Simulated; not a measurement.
# Timings for CHSi2: PBE, CCSDT(Q) and more

CHSi2 has 4 atoms, and is taken here with a charge of +1 and with spin multiplicity 1. A run at the CCSDT(Q)/cc-pVTZ level (112 basis functions) needed 8.5 s, on one NVIDIA H100 GPU and 2 threads of an AMD EPYC 7R13 (Zen 3). Every run below took under a minute.

Neighbour distances: Si–Si 2.43 Å, Si–C 1.73 to 1.75 Å, Si–H 1.50 Å. Single points, run with an electronic-structure code.

| Method | Basis | Energy (hartree) | Correlation energy (hartree) | Wall time | Hardware | Notes |
| --- | --- | --- | --- | --- | --- | --- |
| PBE | cc-pVTZ (112 functions) | −616.92066 | – | 14 s | 1 thread, AMD EPYC 7R13 (Zen 3) | unrestricted |
| r²SCAN | cc-pVTZ (112 functions) | −617.18140 | – | 21 s | 1 thread, AMD EPYC 7R13 (Zen 3) | unrestricted |
| HF | cc-pVTZ (112 functions) | −615.91665 | – | 14 s | 1 thread, AMD EPYC 7R13 (Zen 3) | unrestricted |
| B3LYP | cc-pVTZ (112 functions) | −617.29750 | – | 13 s | 1 thread, AMD EPYC 7R13 (Zen 3) | unrestricted |
| PBE0 | cc-pVTZ (112 functions) | −616.96509 | – | 10 s | 1 thread, AMD EPYC 7R13 (Zen 3) | unrestricted |
| ωB97M-V | cc-pVTZ (112 functions) | −617.21497 | – | 27 s | 1 thread, AMD EPYC 7R13 (Zen 3) | unrestricted |
| B2PLYP | cc-pVTZ (112 functions) | −616.98906 | – | 22 s | 1 thread, AMD EPYC 7R13 (Zen 3) | 11 frozen orbitals; unrestricted |
| RPA@PBE | cc-pVTZ (112 functions) | −616.46158 | −0.59574 | 18 s | 1 thread, AMD EPYC 7R13 (Zen 3) | 11 frozen orbitals; unrestricted |
| SC-NEVPT2(8,8) | cc-pVDZ (55 functions) | −616.14550 | – | 6.5 s | 1 thread, Arm Neoverse V2 | frozen core |
| CCSD(T) | cc-pVTZ (112 functions) | −616.28543 | −0.36876 | 14 s | 1 × NVIDIA H100 + 2 threads, AMD EPYC 7R13 (Zen 3) | 11 frozen orbitals; unrestricted |
| CCSDT(Q) | cc-pVTZ (112 functions) | −616.29287 | −0.39300 | 8.5 s | 1 × NVIDIA H100 + 2 threads, AMD EPYC 7R13 (Zen 3) | 11 frozen orbitals |

No ratio to PBE/cc-pVTZ is drawn for the higher levels, because of different hardware or settings or searches for a lower state. ⟨S²⟩ of the unrestricted determinant reaches 0.78, against 0.00 for a pure spin state. The T1 diagnostic reaches 0.086, so coupled cluster is less dependable here than usual.

The CCSDT(Q)/cc-pVTZ run was launched with `dft run in.yaml --threads 2 --pin off --events-out ev --progress --plain --max-ram 24576MiB --backend cuda --devices 0, --max-vram 18GiB`.

Times are wall-clock times, each measured once on a host shared with other jobs, which makes it rough. Other jobs may have used the GPU too. The program was a development build of December 2026, and later builds may differ in speed. Unless noted, its times include a search for a lower state from other starts. The results hold for the settings shown, and need not be converged.
